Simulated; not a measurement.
# NiB31P32 at 2 levels of theory: results, times and hardware

The system is a supercell of composition NiB31P32 with a charge of +1 per cell. A run at the HSE06 level (64 atoms, 1×1×1 shifted k mesh) took 2.0 min, on 7 threads of an Arm Neoverse V2. Every run below took under five minutes.

Cell: 64 atoms, edges of 9.040 Å, angles of 90°, 11.54 Å³ per atom. Single points with forces, populations and analysis of states, run with an electronic-structure code. Settings: a 1×1×1 shifted k mesh; symmetry off.

| Method | Basis | Gap (eV) | Largest force (eV/Å) | Wall time | Hardware | Notes |
| --- | --- | --- | --- | --- | --- | --- |
| r²SCAN | PAW, 500 eV | 0.78 | 0.126 | 24 s | 7 threads, Arm Neoverse V2 | no spin polarisation |
| r²SCAN | PAW, 500 eV | 0.78 | 0.126 | 5.5 s | 1 × NVIDIA GB200 + 8 threads, Arm Neoverse V2 | spin-polarised |
| HSE06 | PAW, 420 eV | – | 0.301 | 2.0 min | 7 threads, Arm Neoverse V2 | no spin polarisation |

No ratio to r²SCAN (CPU) is drawn for HSE06, since the runs differ in settings. At one k point in this cell, the results of HSE06 may be off.

The HSE06 run was launched with `dft run in.yaml --threads 7 --pin off --max-ram 13300MiB --runs-dir r --events-out ev --progress --plain`.

Times are wall-clock times, each measured once on a host shared with other jobs, which makes it rough. Other jobs may have used the GPU too. The times of the program are those of a development build of December 2026. With spin, its times can include a search for a lower state. Gaps lie between the cell's highest filled and lowest empty level on the k mesh. Some runs may not have reached the lowest state. The results hold for the settings shown, and need not be converged.
